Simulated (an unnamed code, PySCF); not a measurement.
# The cost of calculations on C4H11NOSi

C4H11NOSi (SMILES NC[SiH]1CCCO1) has 18 atoms, and is taken here as neutral and with spin multiplicity 1. An NMR calculation at the PBE0/pcSseg-1 level (181 basis functions) finished in 28 s in PySCF, on 1 thread of an Arm Neoverse V1.

Neighbour distances include: Si–O 1.64 Å, Si–C 1.90 to 1.91 Å, C–O 1.41 Å, C–N 1.46 Å. NMR calculations with field gradients, computed with PySCF 2.14.0 (with in-house routines). Settings: pcSseg-1 (181 functions); density fitting. Hardware for each run: 1 thread of an Arm Neoverse V1.
- KT3: 43 s; mean C shielding 146.5 ppm, mean H shielding 29.56 ppm, HOMO–LUMO gap 5.08 eV
- PBE0: 28 s; mean C shielding 150.2 ppm, mean H shielding 29.55 ppm, HOMO–LUMO gap 7.27 eV

No cost ratio is given, since the runs differ in settings.

Another geometry was used too. Neighbour distances include: Si–O 1.63 Å, Si–C 1.91 Å, C–O 1.41 Å, C–N 1.46 Å. Single point, computed with the unnamed code. Settings: def2-SVP (157 functions); no search from other starts. r²SCAN-D4 result: energy −578.04183 hartree.

The r²SCAN-D4/def2-SVP run was launched with `dft run input.yaml --threads 4 --pin off --max-ram 7830MiB --events-out events.jsonl --progress --plain --runs-dir runs`.

Each time is the wall time of a single run on a host shared with other jobs, which makes it rough. The unnamed code was a development build of December 2026. Results belong to these settings; their convergence is not shown here.
